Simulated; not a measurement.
# What r²SCAN and CCSD(T) cost for B3NH7Cl

B3NH7Cl has 12 atoms, and is taken here as neutral and with spin multiplicity 1. A run at the CCSD(T)/def2-SVP level (109 basis functions) needed 9.9 s, on 2 threads of an Arm Neoverse V1. Every run below took under a minute.

Neighbour distances include: B–Cl 1.75 Å, B–N 1.44 to 1.58 Å, B–B 1.88 Å, N–H 1.02 Å. Single points, run with an electronic-structure code. Each one ran with 2 threads of an Arm Neoverse V1.
- PBE0 (def2-TZVPD, 257 functions; also forces): 11 s; energy −593.53724 hartree, HOMO–LUMO gap 7.73 eV, dipole 1.20 D
- MP2 (def2-TZVPP, 264 functions; 9 frozen orbitals): 6.6 s; energy −592.97114 hartree, correlation energy −0.74786 hartree
- CCSD(T) (def2-SVP, 109 functions; 9 frozen orbitals): 9.9 s; energy −592.59611 hartree, correlation energy −0.67261 hartree

No ratio to PBE0/def2-TZVPD is drawn for MP2/def2-TZVPP or CCSD(T)/def2-SVP, since the runs differ in settings.

Another geometry was used too. Neighbour distances include: B–Cl 1.71 Å, B–N 1.43 to 1.59 Å, B–B 1.90 Å, N–H 1.01 Å. Single point, computed with an electronic-structure code. Settings: def2-SVP (109 functions); no search from other starts. r²SCAN-D4 took 2.2 s on 2 threads of an Arm Neoverse V1. Result: energy −593.44296 hartree.

The CCSD(T)/def2-SVP run was launched with `dft run input.yaml --threads 2 --pin off --max-ram 4350MiB --events-out events.jsonl --progress --plain --runs-dir runs`.

Times are wall-clock times, each measured once on a shared host, where other jobs can slow it. The program was a development build of December 2026, and later builds may differ in speed. Unless noted, its times include a search for a lower state from other starts. Results belong to these settings; their convergence is not shown here.
